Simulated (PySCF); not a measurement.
# C14H21BrO4 at 2 levels of theory: results, times and hardware

C14H21BrO4 (SMILES CCC(C=O)CC(C=O)CC(C=O)CC(C=O)CBr) has 40 atoms, and is taken here as neutral and with spin multiplicity 1. A run at the PBE0/6-31G* level (326 basis functions) needed 91 s in PySCF, on 1 thread of an Intel Xeon 6975P-C (Granite Rapids). Every run below took under five minutes.

Neighbour distances: C–Br 1.95 Å, C–O 1.20 Å, C–C 1.51 to 1.54 Å, C–H 1.09 to 1.11 Å. NMR calculation, computed with PySCF 2.14.0 (with in-house routines). Settings: 6-31G* (326 functions); density fitting. WP04 took 2.9 min on 1 thread of an Intel Xeon 6975P-C (Granite Rapids). Result: mean C shielding 103.9 ppm, mean H shielding 29.22 ppm, HOMO–LUMO gap 5.24 eV.

The geometry is the same as above. Single point, run with PySCF 2.14.0 (with in-house routines). Settings: 6-31G* (326 functions); density fitting. PBE0 took 91 s on 1 thread of an Intel Xeon 6975P-C (Granite Rapids). Result: energy −3419.55849 hartree, HOMO–LUMO gap 6.35 eV, dipole 4.21 D.

Each time is the wall time of a single run on a host shared with other jobs, which makes it rough. The results hold for the settings shown, and need not be converged.
